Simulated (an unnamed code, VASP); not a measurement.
What r²SCAN cost for Be3P4Te

The system is a crystal of composition Be3P4Te. A relaxation of cell and atoms at the r²SCAN+rVV10 level (8 atoms, 6×6×4 k mesh) finished in 46 min in VASP, with 1 MPI rank on an Intel Xeon.

Starting cell: 8 atoms, space group P4/mmm, edges of 3.537, 3.537 and 9.724 Å, angles of 90°, 15.21 Å³ per atom. Relaxation of cell and atoms, run with VASP 6.6.1. Settings: plane waves to 660 eV with PAW (Be, P, Te); a 6×6×4 k mesh; no spin polarisation. r²SCAN+rVV10 took 46 min with 1 MPI rank on an Intel Xeon. Result: relaxed volume 15.54 Å³/atom, no gap.

The time of r²SCAN+rVV10 includes a first relaxation with PBE, which took 6.6 min.

Starting cell: 8 atoms, space group P4/mmm, edges of 3.958, 3.958 and 11.138 Å, angles of 90°, 21.81 Å³ per atom. Relaxation of cell and atoms, run with the unnamed code. Further output: fields on a grid. Settings: plane waves to 420 eV with PAW; a 6×6×2 k mesh; no spin polarisation; PBEsol. Result: relaxed volume 15.21 Å³/atom, no gap.

Each step of the r²SCAN+rVV10 run was launched with:
    mpirun -np 1 vasp_std > vasp.out

Times are wall-clock times, each measured once on a host shared with other jobs, which makes it rough. Results belong to these settings; their convergence is not shown here.
